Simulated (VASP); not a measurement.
# What PBE and r²SCAN cost for CdSn

The system is a crystal of composition CdSn. A run at the r²SCAN level (2 atoms, 15×15×8 k mesh) finished in 9.2 min in VASP, with 1 MPI rank on an Intel Xeon Platinum 8375C (Ice Lake).

Cell: 2 atoms, space group P-6m2, edges of 3.268, 3.268 and 5.438 Å, angles of 90°, 90° and 120°, 25.15 Å³ per atom. Single points with forces and stress, run with VASP 6.6.1. Settings: plane waves to 520 eV with PAW (Cd, Sn_d); no spin polarisation.

| Method | k mesh | Gap (eV) | Pressure (GPa) | Wall time | Hardware | Notes |
| --- | --- | --- | --- | --- | --- | --- |
| PBE | 10×10×5 shifted | none | 1.6 | 4.3 min | 1 MPI rank, Intel Xeon Platinum 8488C (Sapphire Rapids) | symmetry off |
| PBEsol | 18×18×10 | none | −1.6 | 2.4 min | 1 MPI rank, AMD EPYC 9R14 (Zen 4) | also fields on a grid |
| r²SCAN | 15×15×8 | none | 0.1 | 9.2 min | 1 MPI rank, Intel Xeon Platinum 8375C (Ice Lake) |  |

No ratio to PBE is drawn for r²SCAN, since the runs differ in hardware and settings.

The r²SCAN run was launched with `mpirun -np 1 vasp_std > vasp.out`.

Times are wall-clock times, each measured once on a shared host, where other jobs can slow it. The results hold for the settings shown, and need not be converged.
